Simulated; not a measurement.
Timings for C4H6Te: PBE, CCSD(T) and more

C4H6Te (SMILES C=CC(=C)[TeH]) has 11 atoms, and is taken here as neutral and with spin multiplicity 1. A run at the CCSD(T)/def2-TZVPP level (258 basis functions) took 5.0 min, on 4 threads of an Arm Neoverse V2. Every run below took under ten minutes.

Neighbour distances: C–Te 2.12 Å, C–C 1.33 to 1.45 Å, Te–H 1.66 Å, C–H 1.08 to 1.09 Å. Single points, computed with an electronic-structure code. Settings: core potential. Hardware for each run: 4 threads of an Arm Neoverse V2.

Method     Basis                       Energy (hartree)  Correlation energy (hartree)  HOMO–LUMO gap (eV)  Dipole (D)  Wall time  Notes
PBE-D4     def2-TZVPP (258 functions)  −423.85193        –                             3.04                0.87        3.0 s      also forces
r²SCAN-D4  def2-TZVPP (258 functions)  −424.07121        –                             3.40                0.95        5.5 s      also forces
PBE0-D4    def2-TZVPP (258 functions)  −423.88510        –                             4.97                –           3.4 s
ωB97M-V    def2-TZVPP (258 functions)  −423.95396        –                             9.10                0.85        13 s       also forces
ωB97X-V    def2-TZVPP (258 functions)  −423.99642        –                             9.30                –           8.5 s
B2PLYP     def2-TZVPP (258 functions)  −423.74044        –                             –                   –           7.5 s      8 frozen orbitals
MP2        def2-QZVPP (490 functions)  −423.29176        −1.31672                      –                   –           29 s       8 frozen orbitals
CCSD(T)    def2-TZVPP (258 functions)  −423.13612        −1.16984                      –                   –           5.0 min    8 frozen orbitals

At the same numerical settings on the same kind of machine, r²SCAN-D4/def2-TZVPP took about 1.8 times as long as PBE-D4/def2-TZVPP, and ωB97M-V/def2-TZVPP about 4.2 times. No ratio to PBE-D4/def2-TZVPP is drawn for the other higher levels, since the runs differ in settings.

The CCSD(T)/def2-TZVPP run was launched with:
    dft run in.yaml --threads 4 --pin off --events-out ev --progress --plain --max-ram 10444MiB

Each time is the wall time of a single run on a shared host, where other jobs can slow it. The times of the program are those of a development build of December 2026. Unless noted, its times include a search for a lower state from other starts. Results belong to these settings; their convergence is not shown here.
